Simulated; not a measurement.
# BH2OF: results and run times by method

BH2OF has 5 atoms, and is taken here as neutral and with spin multiplicity 1. A run at the CCSD(T)/def2-TZVPP level (121 basis functions) needed 7.0 s, on 2 threads of an Arm Neoverse V1.

Neighbour distances: B–F 1.28 Å, B–O 1.21 Å, H–H 0.75 Å. No bond of normal length joins BOF and H2, which come within 2.80 Å. Single points, run with an electronic-structure code. Hardware for each run: 2 threads of an Arm Neoverse V1.

| Method | Basis | Energy (hartree) | Correlation energy (hartree) | HOMO–LUMO gap (eV) | Wall time | Notes |
| --- | --- | --- | --- | --- | --- | --- |
| LDA | def2-TZVPP (121 functions) | −199.79098 | – | – | 0.45 s |  |
| PBE-D4 | def2-TZVPP (121 functions) | −201.05087 | – | – | 0.70 s |  |
| B97M-V | def2-TZVPP (121 functions) | −201.21790 | – | – | 3.0 s |  |
| r²SCAN-D4 | def2-TZVPP (121 functions) | −201.17005 | – | – | 1.4 s |  |
| HF | STO-3G (17 functions) | −197.44335 | – | – | 0.10 s |  |
| B3LYP-D4 | def2-TZVPP (121 functions) | −201.27999 | – | – | 0.75 s |  |
| PBE0-D4 | def2-TZVPP (121 functions) | −201.04998 | – | 9.91 | 0.75 s |  |
| ωB97M-V | def2-TZVPP (121 functions) | −201.20624 | – | – | 2.5 s |  |
| B2PLYP | def2-TZVPP (121 functions) | −201.14606 | – | – | 1.4 s | 3 frozen orbitals |
| MP2 | def2-QZVPP (231 functions) | −200.95854 | −0.64986 | – | 3.4 s | 3 frozen orbitals |
| RPA@PBE | def2-TZVPP (121 functions) | −201.18490 | −0.92148 | – | 1.5 s | 3 frozen orbitals |
| CCSD(T) | def2-TZVPP (121 functions) | −200.92386 | −0.62537 | – | 7.0 s | 3 frozen orbitals |

On like hardware and at like settings, B2PLYP/def2-TZVPP took about 0.47 times as long as B97M-V/def2-TZVPP, RPA@PBE/def2-TZVPP about 0.50 times and CCSD(T)/def2-TZVPP about 2.3 times. A ratio under one can come from fewer iterations or a quieter host. No ratio to B97M-V/def2-TZVPP is drawn for B3LYP-D4/def2-TZVPP, PBE0-D4/def2-TZVPP or MP2/def2-QZVPP, because of different settings or a very short run.

The CCSD(T)/def2-TZVPP run was launched with `dft run in.yaml --threads 2 --pin off --events-out ev --progress --plain --max-ram 4352MiB`.

Times are wall-clock times, each measured once on a host shared with other jobs, which makes it rough. The program was a development build of December 2026, and later builds may differ in speed. Unless noted, its times include a search for a lower state from other starts. Results belong to these settings; their convergence is not shown here.
